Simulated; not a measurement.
# SiAsH3 at 11 levels of theory: results, times and hardware

SiAsH3 has 5 atoms, and is taken here as neutral and with spin multiplicity 1. A run at the CCSD(T)/cc-pVTZ level (119 basis functions) finished in 41 s, on 1 thread of an AMD EPYC 7R13 (Zen 3). Every run below took under five minutes.

Neighbour distances: Si–As 2.36 Å, Si–H 1.49 Å. Single points, run with an electronic-structure code.

| Method | Basis | Energy (hartree) | Correlation energy (hartree) | Wall time | Hardware | Notes |
| --- | --- | --- | --- | --- | --- | --- |
| PBE | cc-pVTZ (119 functions) | −2526.67363 | – | 27 s | 1 thread, AMD EPYC 7R13 (Zen 3) | unrestricted |
| r²SCAN | cc-pVTZ (119 functions) | −2527.13312 | – | 2.4 min | 1 thread, AMD EPYC 7R13 (Zen 3) | unrestricted |
| HF | cc-pVTZ (119 functions) | −2524.91431 | – | 16 s | 1 thread, AMD EPYC 7R13 (Zen 3) | unrestricted |
| B3LYP | cc-pVTZ (119 functions) | −2527.23738 | – | 36 s | 1 thread, AMD EPYC 7R13 (Zen 3) | unrestricted |
| PBE0 | cc-pVTZ (119 functions) | −2526.77274 | – | 37 s | 1 thread, AMD EPYC 7R13 (Zen 3) | unrestricted |
| ωB97M-V | cc-pVTZ (119 functions) | −2527.01257 | – | 1.9 min | 1 thread, AMD EPYC 7R13 (Zen 3) | unrestricted |
| B2PLYP | cc-pVTZ (119 functions) | −2526.63169 | – | 2.0 min | 1 thread, AMD EPYC 7R13 (Zen 3) | 19 frozen orbitals; unrestricted |
| MP2 | cc-pVDZ (60 functions) | −2524.98938 | −0.21586 | 8.0 s | 1 thread, Arm Neoverse V2 | no frozen orbitals; also forces |
| RPA@PBE | cc-pVTZ (119 functions) | −2525.33354 | −0.45657 | 45 s | 1 thread, AMD EPYC 7R13 (Zen 3) | 19 frozen orbitals; unrestricted |
| CCSD(T) | cc-pVTZ (119 functions) | −2525.15400 | −0.29042 | 41 s | 1 thread, AMD EPYC 7R13 (Zen 3) | 19 frozen orbitals |
| BCCD(T) | cc-pVTZ (119 functions) | −2525.15400 | −0.29042 | 7.0 s | 1 × NVIDIA H100 + 2 threads, AMD EPYC 7R13 (Zen 3) | 19 frozen orbitals |

No ratio to PBE/cc-pVTZ is drawn for the higher levels, because of different hardware or settings or searches for a lower state. ⟨S²⟩ of the unrestricted determinant reaches 1.03, against 0.00 for a pure spin state.

The CCSD(T)/cc-pVTZ run was launched with `dft run in.yaml --threads 1 --pin off --events-out ev --progress --plain --max-ram 4096MiB --backend cpu`.

Each time is the wall time of a single run on a shared host, where other jobs can slow it. Other jobs may have used the GPU too. The program was a development build of December 2026, and later builds may differ in speed. Unless noted, its times include a search for a lower state from other starts. The results hold for the settings shown, and need not be converged.
